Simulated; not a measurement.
# Timings for Li4H: PBE, CCSD(T) and more

Li4H has 5 atoms, and is taken here with a charge of +1 and with spin multiplicity 5, which need not be its ground state. A run at the CCSD(T)/def2-TZVPP level (90 basis functions) needed 1.6 s, on 4 threads of an Arm Neoverse V2, building on an earlier run. Every run below took under ten seconds.

No bond of normal length joins its 5 pieces, which come within 2.67 Å. Single points, run with an electronic-structure code. Settings: unrestricted; no search from other starts; started from an earlier run. Each run used 4 threads of an Arm Neoverse V2.

| Method | Basis | Energy (hartree) | Correlation energy (hartree) | Wall time | Notes |
| --- | --- | --- | --- | --- | --- |
| PBE-D4 | def2-TZVP (62 functions) | −30.24443 | – | 0.45 s |  |
| r²SCAN-D4 | def2-TZVP (62 functions) | −30.30793 | – | 0.85 s |  |
| HF | def2-TZVP (62 functions) | −30.10737 | – | 0.10 s |  |
| B3LYP-D4 | def2-TZVP (62 functions) | −30.37660 | – | 0.40 s |  |
| BHLYP-D4 | def2-TZVP (62 functions) | −30.33895 | – | 0.35 s |  |
| HSE06-D4 | def2-TZVP (62 functions) | −30.25889 | – | 0.50 s |  |
| MP2 | def2-TZVP (62 functions) | −30.23155 | −0.12417 | 0.10 s | no frozen orbitals |
| RPA@PBE | def2-TZVP (62 functions) | −30.41636 | −0.31978 | 0.50 s | no frozen orbitals |
| CCSD(T) | def2-TZVPP (90 functions) | −30.25624 | −0.14581 | 1.6 s | no frozen orbitals |

No ratio to PBE-D4/def2-TZVP is drawn for the higher levels, because of different settings or a start from an earlier run.

The CCSD(T)/def2-TZVPP run was launched with `dft run in.yaml --threads 4 --pin off --events-out ev --progress --plain --max-ram 3916MiB`.

Times are wall-clock times, each measured once on a shared host, where other jobs can slow it. The times of the program are those of a development build of December 2026. The results hold for the settings shown, and need not be converged.
